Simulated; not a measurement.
# How long does PBE0 take for C8H18MoO4?

C8H18MoO4 has 31 atoms, and is taken here with a charge of −1 and with spin multiplicity 2. A run at the PBE0-D4/def2-SVP level (289 basis functions) took 43 s, on 4 threads of an Arm Neoverse V1.

Neighbour distances: Mo–O 1.71 to 1.87 Å, C–O 1.45 Å, C–C 1.53 Å, C–H 1.11 Å. Single points, run with an electronic-structure code. Settings: def2-SVP (289 functions); unrestricted; no search from other starts; core potential. Each run used 4 threads of an Arm Neoverse V1.
- PBE-D4 (started from an earlier run): 18 s; energy −683.84379 hartree
- PBE0-D4: 43 s; energy −683.82854 hartree

No ratio is drawn from the two times, since the runs differ in settings. The highest filled level lies above zero in at least one run, where the extra charge is then held only by the finite basis.

The PBE0-D4 run was launched with `dft run in.yaml --threads 4 --pin off --events-out ev --progress --plain --max-ram 6963MiB`.

Each time is the wall time of a single run on a host shared with other jobs, which makes it rough. The times of the program are those of a development build of December 2026. The results hold for the settings shown, and need not be converged.
